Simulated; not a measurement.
# Pt3S6 at 3 levels of theory: results, times and hardware

The system is a sheet of composition Pt3S6. A run at the HSE06 level (9 atoms, 8×8×1 k mesh) finished in 6.7 min, on 8 threads of an Intel Xeon Platinum 8259CL (Cascade Lake). Every run below took under ten minutes.

Cell: 9 atoms, edges of 3.543, 3.543 and 30.540 Å, angles of 90°, 90° and 120°. Single points with analysis of states, computed with an electronic-structure code. Settings: plane waves to 420 eV with PAW; no spin polarisation. Hardware for each run: 8 threads of an Intel Xeon Platinum 8259CL (Cascade Lake).

| Method | k mesh | Gap (eV) | Wall time | Notes |
| --- | --- | --- | --- | --- |
| LDA | 12×12×1 | 0.77 | 12 s | also fields on a grid |
| PBE | 12×12×1 | 0.87 | 9.4 s |  |
| HSE06 | 8×8×1 | 1.51 | 6.7 min |  |

No ratio to PBE is drawn for HSE06, since the runs differ in settings.

The HSE06 run was launched with `dft run input.yaml --threads 8 --pin off --max-ram 24576MiB --backend cpu --events-out ev --progress --plain --runs-dir out`.

Each time is the wall time of a single run on a host shared with other jobs, which makes it rough. The times of the program are those of a development build of December 2026. Gaps are read on the k mesh, which can miss the band edges. Results belong to these settings; their convergence is not shown here.
